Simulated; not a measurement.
# C7H4OS: results and run times by method

C7H4OS (SMILES C#Cc1sccc1C=O) has 13 atoms, and is taken here as neutral and with spin multiplicity 1. A run at the CCSD(T)/def2-SVP level (150 basis functions) needed 91 s, on 2 threads of an Arm Neoverse V1. Every run below took under five minutes.

Neighbour distances: C–S 1.73 to 1.74 Å, C–O 1.21 Å, C–C 1.22 to 1.48 Å, C–H 1.07 to 1.12 Å. Single points, run with an electronic-structure code. Each one ran with 2 threads of an Arm Neoverse V1.

| Method | Basis | Energy (hartree) | Correlation energy (hartree) | Wall time | Notes |
| --- | --- | --- | --- | --- | --- |
| MP2 | def2-TZVPP (346 functions) | −741.32888 | −1.48063 | 27 s | 13 frozen orbitals |
| CCSD(T) | def2-SVP (150 functions) | −740.62002 | −1.29978 | 91 s | 13 frozen orbitals |

No ratio is drawn from the two times, since the runs differ in settings.

Another geometry was used too. Neighbour distances: C–S 1.72 to 1.73 Å, C–O 1.21 Å, C–C 1.20 to 1.45 Å, C–H 1.05 to 1.11 Å. Single point, run with an electronic-structure code. Settings: def2-SVP (150 functions); no search from other starts. r²SCAN-D4 took 4.5 s on 2 threads of an Arm Neoverse V1. Result: energy −741.88060 hartree, HOMO–LUMO gap 3.05 eV.

The CCSD(T)/def2-SVP run was launched with `dft run input.yaml --threads 2 --pin off --max-ram 5220MiB --events-out events.jsonl --progress --plain --runs-dir runs`.

Each time is the wall time of a single run on a host shared with other jobs, which makes it rough. The program was a development build of December 2026, and later builds may differ in speed. Unless noted, its times include a search for a lower state from other starts. The results hold for the settings shown, and need not be converged.
